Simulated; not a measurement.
# Timings for C4H5BrCl2: r²SCAN, CCSD(T) and more

C4H5BrCl2 (SMILES CC=C(Cl)C(Cl)Br) has 12 atoms, and is taken here as neutral and with spin multiplicity 1. A run at the CCSD(T)/def2-SVP level (149 basis functions) needed 38 s, on 4 threads of an Arm Neoverse V2. Every run below took under a minute.

Neighbour distances: C–Br 1.97 Å, C–Cl 1.74 to 1.79 Å, C–C 1.35 to 1.49 Å, C–H 1.10 Å. Single points, run with an electronic-structure code. Hardware for each run: 4 threads of an Arm Neoverse V2.

| Method | Basis | Energy (hartree) | Correlation energy (hartree) | Wall time | Notes |
| --- | --- | --- | --- | --- | --- |
| MP2 | def2-TZVPP (326 functions) | −3647.17036 | −1.32334 | 12 s | 23 frozen orbitals |
| CCSD(T) | def2-SVP (149 functions) | −3646.18382 | −1.14202 | 38 s | 23 frozen orbitals |

No ratio is drawn from the two times, since the runs differ in settings.

Another geometry was used too. Neighbour distances: C–Br 1.95 Å, C–Cl 1.74 to 1.80 Å, C–C 1.33 to 1.49 Å, C–H 1.08 to 1.09 Å. Single point, computed with an electronic-structure code. Settings: def2-SVP (149 functions); no search from other starts. r²SCAN-D4 took 2.3 s on 4 threads of an Arm Neoverse V2. Result: energy −3649.09461 hartree.

The CCSD(T)/def2-SVP run was launched with `dft run input.yaml --threads 4 --pin off --max-ram 7830MiB --events-out events.jsonl --progress --plain --runs-dir runs`.

Times are wall-clock times, each measured once on a host shared with other jobs, which makes it rough. The program was a development build of December 2026, and later builds may differ in speed. Unless noted, its times include a search for a lower state from other starts. The results hold for the settings shown, and need not be converged.
